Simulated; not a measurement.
# What r²SCAN and CCSD(T) cost for C7H5Cl

C7H5Cl (SMILES C#CC1=CCC=C1Cl) has 13 atoms, and is taken here as neutral and with spin multiplicity 1. A run at the CCSD(T)/def2-SVP level (141 basis functions) finished in 54 s, on 2 threads of an Arm Neoverse V2. Every run below took under a minute.

Neighbour distances: C–Cl 1.73 Å, C–C 1.23 to 1.50 Å, C–H 1.08 to 1.12 Å. Single points, run with an electronic-structure code. Hardware for each run: 2 threads of an Arm Neoverse V2.
- MP2 (def2-TZVPP, 329 functions; 12 frozen orbitals): 21 s; energy −728.76831 hartree, correlation energy −1.28313 hartree
- CCSD(T) (def2-SVP, 141 functions; 12 frozen orbitals): 54 s; energy −728.17156 hartree, correlation energy −1.13878 hartree

No ratio is drawn from the two times, since the runs differ in settings.

Another geometry was used too. Neighbour distances: C–Cl 1.71 Å, C–C 1.20 to 1.49 Å, C–H 1.05 to 1.09 Å. Single point, run with an electronic-structure code. Settings: def2-SVP (141 functions); no search from other starts. r²SCAN-D4 took 3.6 s on 2 threads of an Arm Neoverse V2. Result: energy −729.31661 hartree, HOMO–LUMO gap 3.68 eV.

The CCSD(T)/def2-SVP run was launched with `dft run input.yaml --threads 2 --pin off --max-ram 5220MiB --events-out events.jsonl --progress --plain --runs-dir runs`.

Times are wall-clock times, each measured once on a shared host, where other jobs can slow it. The times of the program are those of a development build of December 2026. Unless noted, its times include a search for a lower state from other starts. The results hold for the settings shown, and need not be converged.
